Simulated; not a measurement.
# What HF and r²SCAN cost for C3H10BNO

C3H10BNO (SMILES C[NH+]1CC[BH-]1O) has 16 atoms, and is taken here as neutral and with spin multiplicity 1. A run at the r²SCAN-D4/def2-SVP level (134 basis functions) took 1.7 s, on 4 threads of an Arm Neoverse V1.

Neighbour distances include: C–N 1.45 to 1.48 Å, B–O 1.39 Å, C–C 1.53 Å, B–N 1.84 Å. Single points, computed with an electronic-structure code. Each run used 4 threads of an Arm Neoverse V1.

| Method | Basis | Energy (hartree) | Wall time | Notes |
| --- | --- | --- | --- | --- |
| r²SCAN-D4 | def2-SVP (134 functions) | −274.83091 | 1.7 s | no search from other starts |
| HF | STO-3G (40 functions) | −270.04909 | 0.16 s |  |

No ratio is drawn from the two times, since the runs differ in settings.

The r²SCAN-D4/def2-SVP run was launched with `dft run input.yaml --threads 4 --pin off --max-ram 7830MiB --events-out events.jsonl --progress --plain --runs-dir runs`.

Each time is the wall time of a single run on a host shared with other jobs, which makes it rough. The program was a development build of December 2026, and later builds may differ in speed. Unless noted, its times include a search for a lower state from other starts. The results hold for the settings shown, and need not be converged.
